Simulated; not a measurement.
# Timings for Mo16NH3: PBE, r²SCAN and more

The system is a slab of composition Mo16NH3. A run at the r²SCAN level (20 atoms, 5×6×1 k mesh) needed 2.2 min, on 4 threads of an Intel Xeon at 2.5 GHz (Skylake/Cascade Lake).

Cell: 20 atoms, edges of 6.300, 5.456 and 23.182 Å, angles of 90°, 90° and 54.7°. Single points with forces, run with an electronic-structure code. Settings: a 5×6×1 k mesh; no spin polarisation.

| Method | Basis | Gap (eV) | Largest force (eV/Å) | Wall time | Hardware |
| --- | --- | --- | --- | --- | --- |
| PBE | PAW, 420 eV | none | 0.746 | 4.2 s | 1 × NVIDIA H100 + 2 threads, AMD EPYC 7R13 (Zen 3) |
| RPBE | PAW, 420 eV | none | 0.761 | 3.7 s | 1 × NVIDIA H100 + 2 threads, AMD EPYC 7R13 (Zen 3) |
| r²SCAN | PAW, 500 eV | none | 0.819 | 2.2 min | 4 threads, Intel Xeon at 2.5 GHz (Skylake/Cascade Lake) |
| r²SCAN | PAW, 500 eV | none | 0.819 | 4.3 s | 1 × NVIDIA H100 + 2 threads, AMD EPYC 7R13 (Zen 3) |

No ratio to PBE is drawn for r²SCAN (CPU) or r²SCAN (GPU), since the runs differ in hardware or settings. The forces show that the atoms are well away from equilibrium.

The r²SCAN (CPU) run was launched with `dft run input.yaml --threads 4 --pin off --max-ram 8192MiB --backend cpu --events-out ev --progress --plain --runs-dir out`.

Times are wall-clock times, each measured once on a shared host, where other jobs can slow it. Other jobs may have used the GPU too. The program was a development build of December 2026, and later builds may differ in speed. Results belong to these settings; their convergence is not shown here.
